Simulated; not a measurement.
# How long does CCSD(T) take for Na5?

Na5 has 5 atoms, and is taken here with a charge of −1 and with spin multiplicity 1. A run at the CCSD(T)/def2-TZVPPD level (175 basis functions) took 1.8 min, on 4 threads of an Arm Neoverse V1, building on an earlier run.

Neighbour distances: Na–Na 3.35 to 3.81 Å. Single points, run with an electronic-structure code. Settings: no search from other starts; started from an earlier run. Each run used 4 threads of an Arm Neoverse V1.

| Method | Basis | Energy (hartree) | Correlation energy (hartree) | HOMO–LUMO gap (eV) | Wall time | Notes |
| --- | --- | --- | --- | --- | --- | --- |
| LDA | def2-TZVPD (175 functions) | −807.28944 | – | 0.66 | 1.4 s |  |
| PBE | def2-TZVPD (175 functions) | −810.93857 | – | 0.65 | 2.7 s | also forces |
| B97M-V | def2-TZVPD (175 functions) | −811.31370 | – | 0.62 | 12 s |  |
| r²SCAN | def2-TZVPD (175 functions) | −811.34299 | – | 0.72 | 5.5 s |  |
| HF | def2-TZVPD (175 functions) | −809.28487 | – | 3.06 | 1.4 s |  |
| CAM-B3LYP | def2-TZVPD (175 functions) | −811.44780 | – | 2.46 | 4.0 s |  |
| PBE0 | def2-TZVPD (175 functions) | −811.00329 | – | 1.35 | 3.1 s |  |
| B2PLYP | def2-TZVPD (175 functions) | −811.15346 | – | – | 4.8 s | 5 frozen orbitals |
| MP2 | def2-TZVPD (175 functions) | −810.18319 | −0.89829 | – | 2.4 s | 5 frozen orbitals |
| RPA@PBE | def2-TZVPD (175 functions) | −810.65314 | −1.39459 | – | 5.0 s | 5 frozen orbitals |
| CCSD(T) | def2-TZVPPD (175 functions) | −810.24433 | −0.95943 | – | 1.8 min | 5 frozen orbitals |

No ratio to PBE/def2-TZVPD is drawn for the higher levels, since the runs differ in settings. The highest filled level lies above zero in at least one run, where the extra charge is then held only by the finite basis.

The CCSD(T)/def2-TZVPPD run was launched with `dft run in.yaml --threads 4 --pin off --events-out ev --progress --plain --max-ram 3916MiB`.

Each time is the wall time of a single run on a shared host, where other jobs can slow it. The times of the program are those of a development build of December 2026. The results hold for the settings shown, and need not be converged.
